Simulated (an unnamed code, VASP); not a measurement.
# What PBE and B3LYP cost for WS

The system is a crystal of composition WS. A run at the B3LYP level (2 atoms, 5×5×5 k mesh) finished in 9.6 s in the unnamed code, on 2 threads of an Arm Neoverse V1.

Cell: 2 atoms, space group Pm-3m, edges of 3.008 Å, angles of 90°, 13.61 Å³ per atom. Single points with forces and stress, computed with the unnamed code. Settings: a 5×5×5 k mesh; no spin polarisation.

| Method | Basis | Gap (eV) | Pressure (GPa) | Wall time | Hardware | Notes |
| --- | --- | --- | --- | --- | --- | --- |
| PBE | PAW, 420 eV | none | 0.2 | 0.33 s | 2 threads, Arm Neoverse V2 |  |
| r²SCAN | PAW, 500 eV | none | −2.9 | 1.5 s | 2 threads, Arm Neoverse V1 | also DOS and fields on a grid |
| HF | PAW, 420 eV | none | −1.9 | 11 s | 2 threads, Arm Neoverse V2 |  |
| B3LYP | PAW, 420 eV | none | 5.1 | 9.6 s | 2 threads, Arm Neoverse V1 |  |
| HSE06 | PAW, 420 eV | none | −8.0 | 47 s | 1 × NVIDIA H100 + 2 threads, AMD EPYC 7R13 (Zen 3) | also bands on a path and fields on a grid |
| PBE0 | PAW, 420 eV | none | −8.4 | 11 s | 2 threads, Arm Neoverse V1 |  |

No ratio to PBE is drawn for the higher levels, since the runs differ in hardware or settings.

Starting cell: 2 atoms, space group Pm-3m, edges of 3.445 Å, angles of 90°, 20.44 Å³ per atom. Relaxations of cell and atoms, run with VASP 6.6.1. Settings: no spin polarisation.

| Method | Basis | k mesh | Relaxed volume (Å³/atom) | Gap (eV) | Hardware |
| --- | --- | --- | --- | --- | --- |
| PBE | PAW (S, W_sv), 600 eV | 6×6×6 | 13.61 | none | 1 MPI rank, AMD EPYC 7R13 (Zen 3) |
| HF | PAW (S, W_sv), 600 eV | 4×4×4 | 17.66 | 6.21 | 1 MPI rank, Intel Xeon Platinum 8488C (Sapphire Rapids) |
| PBE0 | PAW (S, W_sv), 520 eV | 4×4×4 | 13.14 | none | 8 MPI ranks, Intel Xeon Platinum 8375C (Ice Lake) |

Starting cell: 2 atoms, space group Pm-3m, edges of 2.934 Å, angles of 90°, 12.63 Å³ per atom. Relaxations of cell and atoms, computed with VASP 6.6.1. Settings: a 6×6×6 k mesh.

| Method | Basis | Relaxed volume (Å³/atom) | Gap (eV) | Net moment (μB) | Hardware | Notes |
| --- | --- | --- | --- | --- | --- | --- |
| PBE | PAW (S, W_sv), 600 eV | 13.62 | none | – | 1 MPI rank, Intel Xeon Platinum 8259CL (Cascade Lake) | no spin polarisation |
| r²SCAN+U | PAW (S, W_sv), 550 eV | 15.26 | none | 1.85 | 1 MPI rank, Intel Xeon | U = 6.2 eV on W; spin-polarised; also populations |

The B3LYP run was launched with `dft run input.yaml --threads 2 --pin off --max-ram 5632MiB --backend cpu --events-out ev --progress --plain --runs-dir out`.

Times are wall-clock times, each measured once on a shared host, where other jobs can slow it. Other jobs may have used the GPU too. The unnamed code was a development build of December 2026, and later builds may differ in speed. Gaps are read on the k mesh, which can miss the band edges. The 4×4×4 mesh is coarse, and a denser one would cost more. The results hold for the settings shown, and need not be converged.
